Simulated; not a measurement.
# C3H5BF2S at 3 levels of theory: results, times and hardware

C3H5BF2S (SMILES CSC=CB(F)F) has 12 atoms, and is taken here as neutral and with spin multiplicity 1. A run at the CCSD(T)/def2-SVP level (127 basis functions) finished in 20 s, on 2 threads of an Intel Xeon at 2.7 GHz. Every run below took under a minute.

Neighbour distances include: C–S 1.74 to 1.82 Å, B–F 1.34 Å, C–C 1.36 Å, B–C 1.54 Å. Single points, computed with an electronic-structure code. Each one ran with 2 threads of an Intel Xeon at 2.7 GHz.
- MP2 (def2-TZVPP, 298 functions; 11 frozen orbitals): 10 s; energy −739.13789 hartree, correlation energy −1.25531 hartree
- CCSD(T) (def2-SVP, 127 functions; 11 frozen orbitals): 20 s; energy −738.39689 hartree, correlation energy −1.06296 hartree

No ratio is drawn from the two times, since the runs differ in settings.

Another geometry was used too. Neighbour distances include: C–S 1.73 to 1.82 Å, B–F 1.32 to 1.33 Å, C–C 1.34 Å, B–C 1.53 Å. Single point, computed with an electronic-structure code. Settings: def2-SVP (127 functions); no search from other starts. r²SCAN-D4 took 2.4 s on 2 threads of an Intel Xeon at 2.7 GHz. Result: energy −739.59011 hartree.

The CCSD(T)/def2-SVP run was launched with `dft run input.yaml --threads 2 --pin off --max-ram 4350MiB --events-out events.jsonl --progress --plain --runs-dir runs`.

Times are wall-clock times, each measured once on a shared host, where other jobs can slow it. The program was a development build of December 2026, and later builds may differ in speed. Unless noted, its times include a search for a lower state from other starts. The results hold for the settings shown, and need not be converged.
